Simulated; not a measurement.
# CH4AlGaGe at 2 levels of theory: results, times and hardware

CH4AlGaGe has 8 atoms, and is taken here as neutral and with spin multiplicity 1. A run at the r²SCAN-D4/def2-SVP level (116 basis functions) needed 2.1 s, on 2 threads of an Intel Xeon Platinum 8259CL (Cascade Lake).

Neighbour distances include: Ga–Al 2.62 Å, Ge–C 1.80 Å, Ga–C 2.05 Å, Al–H 1.57 to 1.60 Å. Single points, computed with an electronic-structure code. Each one ran with 2 threads of an Intel Xeon Platinum 8259CL (Cascade Lake).
- r²SCAN-D4 (def2-SVP, 116 functions; no search from other starts): 2.1 s; energy −4284.03738 hartree, HOMO–LUMO gap 2.50 eV
- HF (STO-3G, 54 functions): 1.8 s; energy −4231.20859 hartree

No cost ratio is given, since the runs differ in settings.

The r²SCAN-D4/def2-SVP run was launched with `dft run input.yaml --threads 2 --pin off --max-ram 4350MiB --events-out events.jsonl --progress --plain --runs-dir runs`.

Each time is the wall time of a single run on a shared host, where other jobs can slow it. The times of the program are those of a development build of December 2026. Unless noted, its times include a search for a lower state from other starts. Results belong to these settings; their convergence is not shown here.
